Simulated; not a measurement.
# Timings for C5H9BN2: r²SCAN and PBE0

C5H9BN2 (SMILES C=C1C=CB(N)NC1) has 17 atoms, and is taken here as neutral and with spin multiplicity 3, which need not be its ground state. A run at the PBE0/def2-SVPD level (232 basis functions) finished in 12 s, on 4 threads of an Arm Neoverse V1. Every run below took under a minute.

Neighbour distances include: C–N 1.45 Å, C–C 1.35 to 1.52 Å, B–N 1.42 Å, B–C 1.56 Å. Single point, computed with an electronic-structure code. Settings: def2-SVPD (232 functions); unrestricted. PBE0 took 12 s on 4 threads of an Arm Neoverse V1. Result: energy −329.64723 hartree.

Another geometry was used too. Neighbour distances include: C–N 1.44 Å, C–C 1.34 to 1.51 Å, B–N 1.40 to 1.41 Å, B–C 1.56 Å. Single point, computed with an electronic-structure code. Settings: def2-SVP (157 functions); unrestricted; no search from other starts. r²SCAN-D4 took 5.1 s on 4 threads of an Arm Neoverse V1. Result: energy −329.82483 hartree.

The PBE0/def2-SVPD run was launched with `dft run input.yaml --threads 4 --pin off --max-ram 7830MiB --events-out events.jsonl --progress --plain --runs-dir runs`.

Each time is the wall time of a single run on a host shared with other jobs, which makes it rough. The times of the program are those of a development build of December 2026. Unless noted, its times include a search for a lower state from other starts. Results belong to these settings; their convergence is not shown here.
